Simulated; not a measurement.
The cost of calculations on Sr2PbSe3

The system is a crystal of composition Sr2PbSe3. A relaxation of cell and atoms at the r²SCAN+rVV10 level (6 atoms, 6×6×4 k mesh) needed 5.3 min, on 2 threads of an Intel Xeon at 2.5 GHz (Skylake/Cascade Lake).

Starting cell: 6 atoms, space group P-6m2, edges of 4.961, 4.961 and 7.913 Å, angles of 90°, 90° and 120°, 28.11 Å³ per atom. Relaxation of cell and atoms, run with an electronic-structure code. Settings: plane waves to 500 eV with PAW; a 6×6×4 k mesh; no spin polarisation. r²SCAN+rVV10 took 5.3 min on 2 threads of an Intel Xeon at 2.5 GHz (Skylake/Cascade Lake). Result: relaxed volume 29.91 Å³/atom, no gap.

Starting cell: 6 atoms, space group P1, edges of 4.916, 4.919 and 7.826 Å, angles of 89.5°, 90.4° and 119.3°, 27.51 Å³ per atom. Relaxation of cell and atoms, computed with an electronic-structure code. Settings: plane waves to 420 eV with PAW; a 6×6×2 k mesh; no spin polarisation. PBEsol took 11 min on 2 threads of an Intel Xeon at 2.5 GHz (Skylake/Cascade Lake). Result: relaxed volume 30.55 Å³/atom, no gap.

The r²SCAN+rVV10 run was launched with:
    dft run input.yaml --threads 2 --pin off --max-ram 2211MiB --backend cpu --events-out ev --progress --plain --runs-dir out

Times are wall-clock times, each measured once on a shared host, where other jobs can slow it. The times of the program are those of a development build of December 2026. The results hold for the settings shown, and need not be converged.
